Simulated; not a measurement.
# BP2H3 at 2 levels of theory: results, times and hardware

BP2H3 (SMILES B=PP) has 6 atoms, and is taken here as neutral and with spin multiplicity 1. A run at the r²SCAN-D4/def2-SVP level (65 basis functions) took 1.6 s, on 1 thread of an Arm Neoverse V2. Every run below took under ten seconds.

Neighbour distances: P–P 2.17 Å, B–P 1.70 Å, P–H 1.40 Å, B–H 1.15 Å. Single points, computed with an electronic-structure code. Each run used 1 thread of an Arm Neoverse V2.

| Method | Basis | Energy (hartree) | HOMO–LUMO gap (eV) | Wall time | Notes |
| --- | --- | --- | --- | --- | --- |
| r²SCAN-D4 | def2-SVP (65 functions) | −708.98711 | 3.01 | 1.6 s | no search from other starts |
| HF | STO-3G (26 functions) | −699.85163 | – | 0.12 s |  |

No ratio is drawn from the two times, since the runs differ in settings.

The r²SCAN-D4/def2-SVP run was launched with `dft run input.yaml --threads 1 --pin off --max-ram 2610MiB --events-out events.jsonl --progress --plain --runs-dir runs`.

Times are wall-clock times, each measured once on a shared host, where other jobs can slow it. The times of the program are those of a development build of December 2026. Unless noted, its times include a search for a lower state from other starts. Results belong to these settings; their convergence is not shown here.
